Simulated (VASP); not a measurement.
# What PBEsol and r²SCAN cost for Li4H3F

The system is a periodic cell of composition Li4H3F. A run at the r²SCAN level (64 atoms, 1×1×1 shifted k mesh) took 18 min in VASP, with 1 MPI rank on an AMD EPYC 9R45 (Zen 5).

Cell: 64 atoms, edges of 7.999 Å, angles of 90°, 8.00 Å³ per atom. Single points with forces and stress, run with VASP 6.6.1. Settings: plane waves to 520 eV with PAW (F, H, Li_sv); a 1×1×1 shifted k mesh; no spin polarisation; symmetry off. Each one ran with 1 MPI rank on an AMD EPYC 9R45 (Zen 5).
- PBEsol: 3.8 min; gap 4.65 eV, largest force 0.022 eV/Å
- r²SCAN: 18 min; gap 5.52 eV, largest force 0.078 eV/Å

No cost ratio is given, since the runs differ in settings. The gap is 0.87 eV wider with r²SCAN than with PBEsol. The time of r²SCAN includes a first step with PBE, which took 3.4 min.

Each step of the r²SCAN run was launched with `mpirun -np 1 vasp_std > vasp.out`.

Times are wall-clock times, each measured once on a host shared with other jobs, which makes it rough. Gaps are read on the k mesh, which can miss the band edges. The 1×1×1 mesh is coarse, and a denser one would cost more. The results hold for the settings shown, and need not be converged.
